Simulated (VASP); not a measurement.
# Zn16S15Cl: results and run times by method

The system is a supercell of composition Zn16S15Cl with a charge of +1 per cell. A run at the r²SCAN level (32 atoms, 3×3×2 k mesh) took 4.0 min in VASP, on one NVIDIA H100 GPU and 4 MPI ranks on an AMD EPYC 7R13 (Zen 3).

Cell: 32 atoms, edges of 7.622, 7.622 and 12.468 Å, angles of 90°, 90° and 120°, 19.60 Å³ per atom. Single points with forces and stress, run with VASP 6.6.1. Settings: a 3×3×2 k mesh; no spin polarisation.
- PBE (plane waves to 520 eV with PAW (Cl, S, Zn)): 25 min with 1 MPI rank on an Intel Xeon; largest force 0.015 eV/Å
- r²SCAN (plane waves to 440 eV with PAW (Cl, S, Zn); also field gradients): 4.0 min on one NVIDIA H100 GPU and 4 MPI ranks on an AMD EPYC 7R13 (Zen 3); largest force 0.046 eV/Å

No ratio is drawn from the two times, since the runs differ in hardware and settings. The time of r²SCAN includes a first step with PBE, which took 92 s. A busy host probably lengthened the run of r²SCAN.

Each step of the r²SCAN run was launched with `mpirun -np 4 vasp_std > vasp.out`.

Each time is the wall time of a single run on a shared host, where other jobs can slow it. Other jobs may have used the GPU too. The results hold for the settings shown, and need not be converged.
